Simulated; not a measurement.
# The cost of calculations on InSi2H4Cl

InSi2H4Cl has 8 atoms, and is taken here as neutral and with spin multiplicity 1. A run at the r²SCAN-D4/def2-SVP level (100 basis functions) took 1.0 s, on 2 threads of an Intel Xeon 6975P-C (Granite Rapids). Every run below took under ten seconds.

Neighbour distances: In–Cl 2.71 Å, In–Si 2.65 to 2.78 Å, Si–Cl 2.32 Å, Si–H 1.48 to 1.51 Å. Single points, run with an electronic-structure code. Hardware for each run: 2 threads of an Intel Xeon 6975P-C (Granite Rapids).

| Method | Basis | Energy (hartree) | HOMO–LUMO gap (eV) | Wall time | Notes |
| --- | --- | --- | --- | --- | --- |
| r²SCAN-D4 | def2-SVP (100 functions) | −1231.38972 | 2.66 | 1.0 s | no search from other starts; core potential |
| HF | STO-3G (58 functions) | −6711.00198 | – | 0.36 s |  |

No cost ratio is given, since the runs differ in settings.

The r²SCAN-D4/def2-SVP run was launched with `dft run input.yaml --threads 2 --pin off --max-ram 4350MiB --events-out events.jsonl --progress --plain --runs-dir runs`.

Times are wall-clock times, each measured once on a host shared with other jobs, which makes it rough. The times of the program are those of a development build of December 2026. Unless noted, its times include a search for a lower state from other starts. The results hold for the settings shown, and need not be converged.
